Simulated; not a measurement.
C2H10BNSi: results and run times by method

C2H10BNSi (SMILES BCN[SiH2]C) has 15 atoms, and is taken here as neutral and with spin multiplicity 1. A run at the CCSD(T)/def2-TZVPP level (306 basis functions) needed 18 min, on 4 threads of an Arm Neoverse V1.

Neighbour distances include: Si–N 1.72 Å, Si–C 1.87 Å, C–N 1.44 Å, B–C 1.54 Å. Single points, run with an electronic-structure code. Hardware for each run: 4 threads of an Arm Neoverse V1.

Method     Basis                       Energy (hartree)  Correlation energy (hartree)  HOMO–LUMO gap (eV)  Dipole (D)  Wall time  Notes
PBE-D4     def2-TZVPP (306 functions)  −451.01291        –                             2.96                0.53        3.8 s      also forces
r²SCAN-D4  def2-TZVPP (306 functions)  −451.26447        –                             3.63                0.55        6.5 s      also forces
B3LYP-D4   def2-TZVPP (306 functions)  −451.44820        –                             4.84                0.53        7.0 s      also forces
PBE0-D4    def2-TZVPP (306 functions)  −451.07330        –                             5.30                –           3.9 s
ωB97X-V    def2-TZVPP (306 functions)  −451.30396        –                             9.90                –           11 s
B2PLYP     def2-TZVPP (306 functions)  −451.11903        –                             –                   –           7.5 s      9 frozen orbitals
MP2        def2-QZVPP (598 functions)  −450.56425        −0.84450                      –                   –           36 s       9 frozen orbitals
CCSD(T)    def2-TZVPP (306 functions)  −450.58811        −0.88571                      –                   –           18 min     9 frozen orbitals

On like hardware and at like settings, r²SCAN-D4/def2-TZVPP took about 1.7 times as long as PBE-D4/def2-TZVPP, and B3LYP-D4/def2-TZVPP about 1.8 times. No ratio to PBE-D4/def2-TZVPP is drawn for the other higher levels, since the runs differ in settings.

The CCSD(T)/def2-TZVPP run was launched with:
    dft run in.yaml --threads 4 --pin off --events-out ev --progress --plain --max-ram 10444MiB

Times are wall-clock times, each measured once on a host shared with other jobs, which makes it rough. The times of the program are those of a development build of December 2026. Unless noted, its times include a search for a lower state from other starts. The results hold for the settings shown, and need not be converged.
